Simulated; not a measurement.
# Timings for YOs: PBE and r²SCAN

The system is a crystal of composition YOs. A run at the r²SCAN level (4 atoms, 12×12×8 k mesh) finished in 27 s, on 1 thread of an Arm Neoverse V2. Every run below took under five minutes.

Cell: 4 atoms, space group P6_3/mmc, edges of 4.735, 4.735 and 4.892 Å, angles of 90°, 90° and 120°, 23.75 Å³ per atom. Single points with forces and stress, run with an electronic-structure code. Settings: a 12×12×8 k mesh; no spin polarisation. Hardware for each run: 1 thread of an Arm Neoverse V2.
- PBE (plane waves to 420 eV with PAW; also bands on a path, DOS, Bader charges, populations and fields on a grid): 68 s; no gap, pressure 0.0 GPa
- r²SCAN (plane waves to 500 eV with PAW): 27 s; no gap, pressure −1.6 GPa

No cost ratio is given, since the runs differ in settings.

The r²SCAN run was launched with `dft run input.yaml --threads 1 --pin off --max-ram 2560MiB --backend cpu --events-out ev --progress --plain --runs-dir out`.

Each time is the wall time of a single run on a host shared with other jobs, which makes it rough. The times of the program are those of a development build of December 2026. The results hold for the settings shown, and need not be converged.
